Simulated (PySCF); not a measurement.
# The cost of calculations on C7H11ClO

C7H11ClO (SMILES CC=C(CC=O)CCCl) has 20 atoms, and is taken here as neutral and with spin multiplicity 1. A run at the PBE0/def2-SVP level (185 basis functions) finished in 15 s in PySCF, on 1 thread of an Intel Xeon Platinum 8581C (Emerald Rapids). Every run below took under a minute.

Neighbour distances: C–Cl 1.79 Å, C–O 1.20 Å, C–C 1.33 to 1.53 Å, C–H 1.08 to 1.11 Å. Single point, run with PySCF 2.14.0 (with in-house routines). Settings: def2-SVP (185 functions); density fitting; continuum solvent, acetonitrile. PBE0 took 15 s on 1 thread of an Intel Xeon Platinum 8581C (Emerald Rapids). Result: energy −807.81124 hartree, HOMO–LUMO gap 6.41 eV, dipole 1.92 D.

The geometry is the same as above. NMR calculation, run with PySCF 2.14.0 (with in-house routines). Settings: pcSseg-1 (215 functions); density fitting; continuum solvent, acetonitrile. KT2 took 33 s on 1 thread of an Intel Xeon Platinum 8581C (Emerald Rapids). Result: mean C shielding 96.4 ppm, mean H shielding 27.94 ppm, HOMO–LUMO gap 4.08 eV.

Each time is the wall time of a single run on a host shared with other jobs, which makes it rough. Results belong to these settings; their convergence is not shown here.
